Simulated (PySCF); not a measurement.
# C2H7BO3Si: results and run times by method

C2H7BO3Si (SMILES OB(O)C=CO[SiH3]) has 14 atoms, and is taken here as neutral and with spin multiplicity 1. An NMR calculation at the PBE0/pcSseg-1 level (161 basis functions) finished in 16 s in PySCF, on 1 thread of an Arm Neoverse V2.

Neighbour distances include: Si–O 1.68 Å, C–O 1.35 Å, B–O 1.37 Å, C–C 1.34 Å. NMR calculations, computed with PySCF 2.14.0 (with in-house routines). Settings: density fitting. Each one ran with 1 thread of an Arm Neoverse V2.

| Method | Basis | Mean C shielding (ppm) | Mean H shielding (ppm) | HOMO–LUMO gap (eV) | Wall time | Notes |
| --- | --- | --- | --- | --- | --- | --- |
| KT2 | pcSseg-2 (357 functions) | 53.6 | 26.40 | 4.55 | 74 s |  |
| PBE0 | pcSseg-1 (161 functions) | 49.0 | 26.26 | 6.68 | 16 s | continuum solvent, dichloromethane |

No ratio is drawn from the two times, since the runs differ in settings.

Each time is the wall time of a single run on a shared host, where other jobs can slow it. Results belong to these settings; their convergence is not shown here.
